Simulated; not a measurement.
# C2H5F2N: results and run times by method

C2H5F2N (SMILES F[CH][NH2+]CF) has 10 atoms, and is taken here with a charge of +1 and with spin multiplicity 2. A run at the r²SCAN-D4/def2-SVP level (95 basis functions) needed 1.6 s, on 2 threads of an Intel Xeon 6975P-C (Granite Rapids). Every run below took under ten seconds.

Neighbour distances: C–F 1.31 to 1.34 Å, C–N 1.44 to 1.53 Å, N–H 1.03 to 1.04 Å, C–H 1.08 to 1.10 Å. Single points, run with an electronic-structure code. Settings: unrestricted. Each one ran with 2 threads of an Intel Xeon 6975P-C (Granite Rapids).
- r²SCAN-D4 (def2-SVP, 95 functions; no search from other starts): 1.6 s; energy −332.88343 hartree
- HF (STO-3G, 30 functions): 0.14 s; energy −327.28861 hartree

No cost ratio is given, since the runs differ in settings.

The r²SCAN-D4/def2-SVP run was launched with `dft run input.yaml --threads 2 --pin off --max-ram 4350MiB --events-out events.jsonl --progress --plain --runs-dir runs`.

Times are wall-clock times, each measured once on a host shared with other jobs, which makes it rough. The program was a development build of December 2026, and later builds may differ in speed. Unless noted, its times include a search for a lower state from other starts. The results hold for the settings shown, and need not be converged.
